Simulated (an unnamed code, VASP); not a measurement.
The cost of calculations on MgZr7O15

The system is a supercell of composition MgZr7O15 with a charge of +1 per cell. A run at the HSE06 level (23 atoms, 1×1×1 shifted k mesh) needed 22 s in the unnamed code, on 8 threads of an Intel Xeon 6975P-C (Granite Rapids), building on an earlier run.

Cell: 23 atoms, edges of 7.511, 6.818 and 7.376 Å, angles of 63.8°, 65.7° and 61.7°, 12.54 Å³ per atom. Single points with forces, computed with the unnamed code. Settings: a 1×1×1 shifted k mesh; spin-polarised; total moment held. Each one ran with 8 threads of an Intel Xeon 6975P-C (Granite Rapids).

Method  Basis                         Gap (eV)  Largest force (eV/Å)  Net moment (μB)  Wall time  Notes
PBE     PAW (an earlier set), 550 eV  0.31      0.034                 1.00             3.3 s
r²SCAN  PAW (an earlier set), 500 eV  0.36      0.252                 1.00             5.5 s
HSE06   PAW (an earlier set), 420 eV  1.15      0.866                 1.00             22 s       started from an earlier run; also populations, field gradients and analysis of states

No ratio to PBE is drawn for r²SCAN or HSE06, since the runs differ in settings. At one k point in this cell, the results of HSE06 may be off.

The cell is the same as above. Single point with forces, stress, populations and fields on a grid, computed with VASP 6.6.1. Settings: plane waves to 580 eV with PAW (Mg, O, Zr_sv); a 1×1×1 shifted k mesh; spin-polarised; symmetry off; total moment held. r²SCAN result: largest force 0.257 eV/Å, net moment 1.00 μB.

The HSE06 run was launched with:
    dft run input.yaml --threads 8 --pin off --max-ram 18841MiB --backend cpu --events-out ev --progress --plain --runs-dir out

Times are wall-clock times, each measured once on a shared host, where other jobs can slow it. The times of the unnamed code are those of a development build of December 2026. With spin, its times can include a search for a lower state. Gaps lie between the cell's highest filled and lowest empty level on the k mesh. The 1×1×1 mesh is coarse, and a denser one would cost more. Results belong to these settings; their convergence is not shown here.
